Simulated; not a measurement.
# The cost of calculations on GaSiH3BrF

GaSiH3BrF (SMILES F[SiH2][GaH][Br]) has 7 atoms, and is taken here as neutral and with spin multiplicity 1. A run at the CCSD(T)/def2-SVP level (111 basis functions) took 14 s, on 2 threads of an AMD EPYC 7R43 (Zen 3).

Neighbour distances include: Ga–Br 2.31 Å, Ga–Si 2.40 Å, Si–F 1.63 Å, Ga–H 1.56 Å. Single points, run with an electronic-structure code. Each run used 2 threads of an AMD EPYC 7R43 (Zen 3).
- PBE0 (def2-TZVPD, 221 functions; also forces): 11 s; energy −4889.54647 hartree, HOMO–LUMO gap 5.44 eV, dipole 0.64 D
- MP2 (def2-TZVPP, 211 functions; 24 frozen orbitals): 7.5 s; energy −4886.82715 hartree, correlation energy −0.86607 hartree
- CCSD(T) (def2-SVP, 111 functions; 24 frozen orbitals): 14 s; energy −4885.91216 hartree, correlation energy −0.75351 hartree

No ratio to PBE0/def2-TZVPD is drawn for MP2/def2-TZVPP or CCSD(T)/def2-SVP, since the runs differ in settings.

Another geometry was used too. Neighbour distances include: Ga–Br 2.31 Å, Ga–Si 2.41 Å, Si–F 1.62 Å, Ga–H 1.62 Å. Single point, run with an electronic-structure code. Settings: def2-SVP (111 functions); no search from other starts. r²SCAN-D4 took 2.8 s on 2 threads of an AMD EPYC 7R43 (Zen 3). Result: energy −4889.43387 hartree, HOMO–LUMO gap 3.83 eV.

The CCSD(T)/def2-SVP run was launched with `dft run input.yaml --threads 2 --pin off --max-ram 4350MiB --events-out events.jsonl --progress --plain --runs-dir runs`.

Each time is the wall time of a single run on a shared host, where other jobs can slow it. The program was a development build of December 2026, and later builds may differ in speed. Unless noted, its times include a search for a lower state from other starts. The results hold for the settings shown, and need not be converged.
